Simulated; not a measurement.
# C4H9FSSi at 2 levels of theory: results, times and hardware

C4H9FSSi (SMILES FC1CC([SiH2]S)C1) has 16 atoms, and is taken here as neutral and with spin multiplicity 1. A run at the r²SCAN-D4/def2-SVP level (151 basis functions) needed 2.4 s, on 4 threads of an Arm Neoverse V1. Every run below took under ten seconds.

Neighbour distances include: Si–S 2.15 Å, Si–C 1.90 Å, C–F 1.37 Å, C–C 1.53 to 1.54 Å. Single points, run with an electronic-structure code. Hardware for each run: 4 threads of an Arm Neoverse V1.

| Method | Basis | Energy (hartree) | Wall time | Notes |
| --- | --- | --- | --- | --- |
| r²SCAN-D4 | def2-SVP (151 functions) | −944.76690 | 2.4 s | no search from other starts |
| HF | STO-3G (52 functions) | −931.70464 | 0.22 s |  |

No cost ratio is given, since the runs differ in settings.

The r²SCAN-D4/def2-SVP run was launched with `dft run input.yaml --threads 4 --pin off --max-ram 7830MiB --events-out events.jsonl --progress --plain --runs-dir runs`.

Times are wall-clock times, each measured once on a shared host, where other jobs can slow it. The times of the program are those of a development build of December 2026. Unless noted, its times include a search for a lower state from other starts. The results hold for the settings shown, and need not be converged.
